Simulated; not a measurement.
# AlSi2PH6 at 2 levels of theory: results, times and hardware

AlSi2PH6 has 10 atoms, and is taken here as neutral and with spin multiplicity 1. A run at the r²SCAN-D4/def2-SVP level (102 basis functions) needed 1.3 s, on 2 threads of an Intel Xeon 6975P-C (Granite Rapids). Every run below took under ten seconds.

Neighbour distances include: Si–P 2.11 Å, Al–P 2.32 Å, Al–Si 2.58 Å, Si–H 1.45 to 1.50 Å. No bond of normal length joins AlSiPH2 and SiH4, which come within 2.32 Å. Single points, computed with an electronic-structure code. Each run used 2 threads of an Intel Xeon 6975P-C (Granite Rapids).

| Method | Basis | Energy (hartree) | HOMO–LUMO gap (eV) | Wall time | Notes |
| --- | --- | --- | --- | --- | --- |
| r²SCAN-D4 | def2-SVP (102 functions) | −1165.83704 | 2.56 | 1.3 s | no search from other starts |
| HF | STO-3G (42 functions) | −1150.49422 | – | 0.14 s |  |

No cost ratio is given, since the runs differ in settings.

The r²SCAN-D4/def2-SVP run was launched with `dft run input.yaml --threads 2 --pin off --max-ram 4350MiB --events-out events.jsonl --progress --plain --runs-dir runs`.

Times are wall-clock times, each measured once on a shared host, where other jobs can slow it. The program was a development build of December 2026, and later builds may differ in speed. Unless noted, its times include a search for a lower state from other starts. The results hold for the settings shown, and need not be converged.
